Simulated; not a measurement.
# Timings for GeSi2H4Se: HF and r²SCAN

GeSi2H4Se (SMILES [SiH3][Si]#[Se]#[GeH]) has 8 atoms, and is taken here as neutral and with spin multiplicity 1. A run at the r²SCAN-D4/def2-SVP level (120 basis functions) took 2.5 s, on 2 threads of an Arm Neoverse V2.

Neighbour distances include: Ge–Se 2.31 Å, Si–Se 2.40 Å, Si–Si 2.35 Å, Ge–H 1.75 Å. Single points, computed with an electronic-structure code. Each run used 2 threads of an Arm Neoverse V2.

| Method | Basis | Energy (hartree) | Wall time | Notes |
| --- | --- | --- | --- | --- |
| r²SCAN-D4 | def2-SVP (120 functions) | −5059.13139 | 2.5 s | no search from other starts |
| HF | STO-3G (58 functions) | −4998.79870 | 0.36 s |  |

No ratio is drawn from the two times, since the runs differ in settings.

The r²SCAN-D4/def2-SVP run was launched with `dft run input.yaml --threads 2 --pin off --max-ram 4350MiB --events-out events.jsonl --progress --plain --runs-dir runs`.

Each time is the wall time of a single run on a shared host, where other jobs can slow it. The times of the program are those of a development build of December 2026. Unless noted, its times include a search for a lower state from other starts. The results hold for the settings shown, and need not be converged.
